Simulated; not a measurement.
# What HF and PBE0 cost for BSiH5O2F

BSiH5O2F has 10 atoms, and is taken here as neutral and with spin multiplicity 2. A geometry optimisation at the PBE0/6-31G* level (89 basis functions) took 2.0 min, on 2 threads of an Arm Neoverse V1.

Neighbour distances at the start: Si–F 1.60 Å, B–O 1.36 Å, Si–H 1.48 to 1.49 Å, O–H 0.96 Å. No bond of normal length joins BH2O2 and SiH3F, which come within 2.53 Å. Geometry optimisation, computed with an electronic-structure code. Settings: 6-31G* (89 functions); unrestricted. PBE0 took 2.0 min on 2 threads of an Arm Neoverse V1. Result: energy −567.25934 hartree, dipole 2.41 D.

Neighbour distances at the start: Si–F 1.62 Å, B–O 1.35 Å, Si–H 1.48 Å, O–H 0.94 Å. No bond of normal length joins BH2O2 and SiH3F, which come within 2.53 Å. Geometry optimisation, computed with an electronic-structure code. Settings: cc-pVDZ (99 functions); unrestricted. HF took 41 s on 2 threads of an Intel Xeon 6975P-C (Granite Rapids). Result: energy −565.79704 hartree, dipole 0.79 D.

The PBE0/6-31G* run was launched with `dft run input.yaml --threads 2 --pin off --max-ram 3072MiB --backend cpu --events-out ev --progress --plain --runs-dir out`.

Times are wall-clock times, each measured once on a host shared with other jobs, which makes it rough. The times of the program are those of a development build of December 2026. Unless noted, its times include a search for a lower state from other starts. The results hold for the settings shown, and need not be converged.
